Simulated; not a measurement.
# CH5NOSi at 2 levels of theory: results, times and hardware

CH5NOSi (SMILES CO[Si]N) has 9 atoms, and is taken here as neutral and with spin multiplicity 3, which need not be its ground state. A run at the revPBE0/def2-TZVP level (160 basis functions) finished in 7.0 s, on 4 threads of an Arm Neoverse V2. Every run below took under ten seconds.

Neighbour distances include: Si–O 1.66 Å, Si–N 1.70 Å, C–O 1.41 Å, N–H 1.01 Å. Single point, run with an electronic-structure code. Settings: def2-TZVP (160 functions); unrestricted. revPBE0 took 7.0 s on 4 threads of an Arm Neoverse V2. Result: energy −460.44844 hartree.

Another geometry was used too. Neighbour distances include: Si–O 1.65 Å, Si–N 1.71 Å, C–O 1.38 Å, N–H 1.00 to 1.01 Å. Single point, computed with an electronic-structure code. Settings: def2-SVP (85 functions); unrestricted; no search from other starts. r²SCAN-D4 took 3.6 s on 2 threads of an Arm Neoverse V2. Result: energy −460.15225 hartree.

The revPBE0/def2-TZVP run was launched with `dft run in.yaml --threads 4 --pin off --events-out ev --progress --plain --max-ram 10444MiB`.

Times are wall-clock times, each measured once on a host shared with other jobs, which makes it rough. The program was a development build of December 2026, and later builds may differ in speed. Unless noted, its times include a search for a lower state from other starts. Results belong to these settings; their convergence is not shown here.
